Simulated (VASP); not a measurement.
## Bi: elastic constants with PBEsol

The system is Bi.

```
Bi
1.0
    -1.98143    1.98143    1.98143
     1.98143   -1.98143    1.98143
     1.98143    1.98143   -1.98143
Bi
1
Direct
  0.00000 0.00000 0.00000
```

This isn't the form of Bi at room conditions, which is rhombohedral.

* Program: VASP 6.6.1
* Task: elastic constants
* Functional: PBEsol
* Potentials or basis: VASP PAW PBE potentials, release 64 (Bi_d)
* Cutoff: 600 eV
* k mesh: 7 × 7 × 7
* Occupations: fermi-dirac, width 0.05 eV
* Spin: no spin polarisation
* Dipole correction: no
* Ions in elastic constants: relaxed
* Further INCAR settings: ALGO = Fast; EDIFF = 1e-08; NBANDS = 14; IBRION = 6; POTIM = 0.015; NSW = 1; ISIF = 3

| Property | Result |
| --- | --- |
| Elastic constants C11, C12, C44 | 59, 53, -4 GPa |
| Voigt bulk modulus | 55 GPa |

Elastic tensor in Voigt notation (GPa, in the Cartesian axes of the cell as first typed):
```
59 53 53  0  0  0
53 59 53  0  0  0
53 53 59  0  0  0
 0  0  0 -4  0  0
 0  0  0  0 -4  0
 0  0  0  0  0 -4
```

Clamped-ion elastic tensor (GPa):
```
59 53 53  0  0  0
53 59 53  0  0  0
53 53 59  0  0  0
 0  0  0 -4  0  0
 0  0  0  0 -4  0
 0  0  0  0  0 -4
```

Run time: 9.5 min on 1 thread of Intel(R) Xeon(R) Platinum 8375C CPU @ 2.90GHz (Ice Lake), with other jobs on the host, peak memory 0.23 GiB.

On the elastic constants: the cell is under a tension of 1.0 GPa (a pressure of −1.0 GPa), the mean of the first three numbers on the first "in kB" line of OUTCAR. By convention, VASP's IBRION = 6 tables give the curvature of the energy in logarithmic strain, while the moduli and stability follow from the slopes of stress against strain. In a stressed cell the two differ by the pressure in the nine constants of the upper-left block (C11, C12, …, C33). So 1.0 GPa was taken from those nine, and the others, such as C44, are unchanged. That makes C11 59 GPa in place of 60, and the Voigt bulk modulus 55 GPa in place of 56.

Caveat: the cell is under stress, which shifts elastic constants; the elastic tensor has a negative eigenvalue, so either the cell is unstable as it stands or the mesh is too thin; the PAW data sets were made with another functional, which shifts forces and pressure a little.
